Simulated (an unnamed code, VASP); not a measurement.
# What PBE and HSE06 cost for Al4Bi3Sb

The system is a crystal of composition Al4Bi3Sb. A run at the HSE06 level (8 atoms, 2×2×2 k mesh) needed 14 s in the unnamed code, on one NVIDIA H100 GPU and 2 threads of an AMD EPYC 7R13 (Zen 3).

Cell: 8 atoms, space group P-43m, edges of 6.316 Å, angles of 90°, 31.50 Å³ per atom. Single points with forces, stress and bands on a path, computed with the unnamed code. Settings: no spin polarisation.
- PBE (plane waves to 420 eV with PAW; 4×4×4 mesh): 13 s on 2 threads of an AMD EPYC 7R13 (Zen 3); gap 0.09 eV, pressure 1.3 GPa, largest force 0.023 eV/Å
- r²SCAN (plane waves to 500 eV with PAW; 4×4×4 mesh): 10 s on 2 threads of an AMD EPYC 7R13 (Zen 3); gap 0.55 eV, pressure 0.0 GPa, largest force 0.000 eV/Å
- HSE06 (plane waves to 420 eV with PAW; 2×2×2 mesh): 14 s on one NVIDIA H100 GPU and 2 threads of an AMD EPYC 7R13 (Zen 3); gap 0.75 eV, pressure −0.2 GPa, largest force 0.032 eV/Å

No ratio to PBE is drawn for r²SCAN or HSE06, since the runs differ in hardware or settings.

Starting cell: 8 atoms, space group P-43m, edges of 6.382 Å, angles of 90°, 32.49 Å³ per atom. Relaxation of cell and atoms, computed with VASP 6.6.1. Settings: plane waves to 550 eV with PAW (Al, Bi_d, Sb); a 4×4×4 k mesh; no spin polarisation; r²SCAN. Result: relaxed volume 31.46 Å³/atom, gap 0.54 eV.

r²SCAN includes a first relaxation with PBE.

Each step of the r²SCAN (VASP) run was launched with `mpirun -np 1 vasp_std > vasp.out`.

Each time is the wall time of a single run on a host shared with other jobs, which makes it rough. Other jobs may have used the GPU too. The times of the unnamed code are those of a development build of December 2026. Gaps are read on the k mesh, which can miss the band edges. Results belong to these settings; their convergence is not shown here.
